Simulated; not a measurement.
# C10H10F4O2: results and run times by method

C10H10F4O2 has 26 atoms, and is taken here with a charge of +1 and with spin multiplicity 2. A run at the PBE0-D4/def2-SVP level (274 basis functions) took 23 s, on 4 threads of an Arm Neoverse V2. Every run below took under a minute.

Neighbour distances: C–F 1.37 to 1.38 Å, C–O 1.35 to 1.43 Å, C–C 1.39 to 1.56 Å, C–H 1.10 to 1.11 Å. Single points, computed with an electronic-structure code. Settings: def2-SVP (274 functions); unrestricted; no search from other starts. Each run used 4 threads of an Arm Neoverse V2.
- PBE-D4 (started from an earlier run): 11 s; energy −934.91025 hartree
- PBE0-D4: 23 s; energy −934.92796 hartree

No ratio is drawn from the two times, since the runs differ in settings.

The PBE0-D4 run was launched with `dft run in.yaml --threads 4 --pin off --events-out ev --progress --plain --max-ram 6963MiB`.

Each time is the wall time of a single run on a shared host, where other jobs can slow it. The program was a development build of December 2026, and later builds may differ in speed. Results belong to these settings; their convergence is not shown here.
